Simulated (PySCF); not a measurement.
# AcH2O at 4 levels of theory: results, times and hardware

AcH2O has 4 atoms, and is taken here with a charge of +3 and with spin multiplicity 1. A run at the B3LYP level (111 basis functions) needed 4.1 s in PySCF, on 2 threads of an Intel Xeon 6975P-C (Granite Rapids), building on an earlier run. Every run below took under ten seconds.

Neighbour distances: Ac–O 2.41 Å, O–H 1.00 Å. Single points with forces, computed with PySCF 2.14.0. Settings: Ac Stuttgart RSC 1997 with ECP60, O def2-SVP, H def2-SVP (111 functions); density fitting; started from an earlier run. Each run used 2 threads of an Intel Xeon 6975P-C (Granite Rapids).
- BP86: 5.4 s; energy −450.92484 hartree, HOMO–LUMO gap 5.86 eV
- revPBE: 5.4 s; energy −450.79886 hartree, HOMO–LUMO gap 5.74 eV
- B3LYP: 4.1 s; energy −450.84416 hartree, HOMO–LUMO gap 7.68 eV
- TPSSh: 5.4 s; energy −450.63685 hartree, HOMO–LUMO gap 7.02 eV

No ratio to BP86 is drawn for B3LYP or TPSSh, because of a start from an earlier run.

The B3LYP run was launched with `OMP_NUM_THREADS=2 python run.py`.

Each time is the wall time of a single run on a shared host, where other jobs can slow it. Results belong to these settings; their convergence is not shown here.
